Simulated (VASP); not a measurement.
# The cost of calculations on Os

The system is a crystal of composition Os. A run at the r²SCAN level (2 atoms, 8×8×8 k mesh) finished in 77 s in VASP, with 1 MPI rank on an AMD EPYC 9R14 (Zen 4). Every run below took under five minutes.

Cell: 2 atoms, space group I4_1/amd, edges of 3.591 Å, angles of 97.4°, 97.4° and 137.8°, 14.50 Å³ per atom. Single points with forces and stress, computed with VASP 6.6.1. Settings: an 8×8×8 k mesh; no spin polarisation.

| Method | Basis | Gap (eV) | Pressure (GPa) | Wall time | Hardware | Notes |
| --- | --- | --- | --- | --- | --- | --- |
| PBE | PAW (Os_sv_GW), 560 eV | none | 38.5 | 26 s | 1 MPI rank, AMD EPYC 9R45 (Zen 5) |  |
| PBEsol | PAW (Os), 520 eV | none | 29.4 | 18 s | 1 MPI rank, Intel Xeon 6975P-C (Granite Rapids) | also fields on a grid |
| r²SCAN | PAW (Os), 520 eV | none | 34.6 | 77 s | 1 MPI rank, AMD EPYC 9R14 (Zen 4) |  |

No ratio to PBE is drawn for r²SCAN, since the runs differ in hardware and settings. The time of r²SCAN includes a first step with PBE, which took 14 s.

Each step of the r²SCAN run was launched with `mpirun -np 1 vasp_std > vasp.out`.

Each time is the wall time of a single run on a shared host, where other jobs can slow it. Results belong to these settings; their convergence is not shown here.
